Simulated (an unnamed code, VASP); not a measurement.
# What HSE06 cost for H3OF

The system is a crystal of composition H3OF. A run at the HSE06 level (20 atoms, 2×4×2 k mesh) needed 68 s in the unnamed code, on 6 threads of an AMD EPYC 9R14 (Zen 4).

Cell: 20 atoms, space group Pnma, edges of 6.068, 4.167 and 6.069 Å, angles of 90°, 7.67 Å³ per atom. Single points with forces, stress, DOS, Bader charges, populations and fields on a grid, computed with the unnamed code. Settings: no spin polarisation. Hardware for each run: 6 threads of an AMD EPYC 9R14 (Zen 4).
- r²SCAN (plane waves to 500 eV with PAW (an earlier set); 4×6×4 mesh; also bands on a path): 44 s; gap 7.64 eV, pressure 0.0 GPa, largest force 0.008 eV/Å
- HSE06 (plane waves to 420 eV with PAW (an earlier set); 2×4×2 mesh; also bands on a path): 68 s; gap 9.11 eV, pressure 0.2 GPa, largest force 0.221 eV/Å
- PBE0 (plane waves to 420 eV with PAW (an earlier set); 2×4×2 mesh): 49 s; gap 9.89 eV, pressure 0.2 GPa, largest force 0.227 eV/Å

No ratio to r²SCAN is drawn for HSE06 or PBE0, since the runs differ in settings.

Another cell: 20 atoms, space group Pnma, edges of 5.892, 4.171 and 6.103 Å, angles of 90°, 7.50 Å³ per atom. Single points with forces, stress and field gradients, run with VASP 6.6.1. Settings: plane waves to 520 eV with PAW (F, H, O); a 4×6×4 k mesh; no spin polarisation. Hardware for each run: 1 MPI rank on an Intel Xeon 6975P-C (Granite Rapids).
- PBE: gap 6.97 eV, pressure 3.7 GPa, largest force 0.372 eV/Å
- r²SCAN: gap 7.62 eV, pressure −0.1 GPa, largest force 0.022 eV/Å

From PBE to r²SCAN the gap goes from 6.97 to 7.62 eV.

Starting cell: 20 atoms, space group Pnma, edges of 6.210, 4.172 and 6.195 Å, angles of 90°, 8.03 Å³ per atom. Relaxation of cell and atoms, run with the unnamed code. Settings: plane waves to 500 eV with PAW (an earlier set); a 2×2×2 k mesh; no spin polarisation. r²SCAN took 13 s on 6 threads of an AMD EPYC 9R14 (Zen 4). Result: relaxed volume 7.67 Å³/atom, gap 7.65 eV.

The HSE06 run was launched with `dft run input.yaml --threads 6 --pin off --max-ram 14336MiB --backend cpu --events-out ev --progress --plain --runs-dir out`.

Times are wall-clock times, each measured once on a shared host, where other jobs can slow it. The times of the unnamed code are those of a development build of December 2026. Gaps are read on the k mesh, which can miss the band edges. The 2×2×2 mesh is coarse, and a denser one would cost more. Results belong to these settings; their convergence is not shown here.
